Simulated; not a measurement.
# The cost of calculations on C3H6F2Ge

C3H6F2Ge (SMILES [CH3][GeH2][CH]=C(F)F) has 12 atoms, and is taken here as neutral and with spin multiplicity 1. A run at the r²SCAN-D4/def2-SVP level (132 basis functions) took 1.6 s, on 4 threads of an Arm Neoverse V1. Every run below took under ten seconds.

Neighbour distances include: Ge–C 1.95 to 1.96 Å, C–F 1.33 Å, C–C 1.31 Å, Ge–H 1.50 Å. Single points, run with an electronic-structure code. Each run used 4 threads of an Arm Neoverse V1.
- r²SCAN-D4 (def2-SVP, 132 functions; no search from other starts): 1.6 s; energy −2393.92801 hartree
- HF (STO-3G, 49 functions): 0.20 s; energy −2363.54431 hartree

No ratio is drawn from the two times, since the runs differ in settings.

The r²SCAN-D4/def2-SVP run was launched with `dft run input.yaml --threads 4 --pin off --max-ram 7830MiB --events-out events.jsonl --progress --plain --runs-dir runs`.

Each time is the wall time of a single run on a shared host, where other jobs can slow it. The times of the program are those of a development build of December 2026. Unless noted, its times include a search for a lower state from other starts. The results hold for the settings shown, and need not be converged.
